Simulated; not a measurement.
# C3H6O3SSi: results and run times by method

C3H6O3SSi (SMILES O=C1OC([SiH3])C(S)O1) has 14 atoms, and is taken here as neutral and with spin multiplicity 1. A run at the CCSD(T)/def2-SVP level (150 basis functions) finished in 1.8 min, on 2 threads of an Intel Xeon at 2.5 GHz (Skylake/Cascade Lake). Every run below took under five minutes.

Neighbour distances include: C–S 1.82 Å, Si–C 1.91 Å, C–O 1.18 to 1.43 Å, C–C 1.53 Å. Single points, computed with an electronic-structure code. Each one ran with 2 threads of an Intel Xeon at 2.5 GHz (Skylake/Cascade Lake).

| Method | Basis | Energy (hartree) | Correlation energy (hartree) | Wall time | Notes |
| --- | --- | --- | --- | --- | --- |
| MP2 | def2-TZVPP (354 functions) | −1029.77771 | −1.46780 | 49 s | 16 frozen orbitals |
| CCSD(T) | def2-SVP (150 functions) | −1028.92423 | −1.26130 | 1.8 min | 16 frozen orbitals |

No cost ratio is given, since the runs differ in settings.

Another geometry was used too. Neighbour distances include: C–S 1.84 Å, Si–C 1.92 Å, C–O 1.18 to 1.43 Å, C–C 1.53 Å. Single point, run with an electronic-structure code. Settings: def2-SVP (150 functions); no search from other starts. r²SCAN-D4 took 7.2 s on 2 threads of an Intel Xeon at 2.5 GHz (Skylake/Cascade Lake). Result: energy −1030.57755 hartree, HOMO–LUMO gap 5.94 eV.

The CCSD(T)/def2-SVP run was launched with `dft run input.yaml --threads 2 --pin off --max-ram 5220MiB --events-out events.jsonl --progress --plain --runs-dir runs`.

Times are wall-clock times, each measured once on a shared host, where other jobs can slow it. The program was a development build of December 2026, and later builds may differ in speed. Unless noted, its times include a search for a lower state from other starts. Results belong to these settings; their convergence is not shown here.
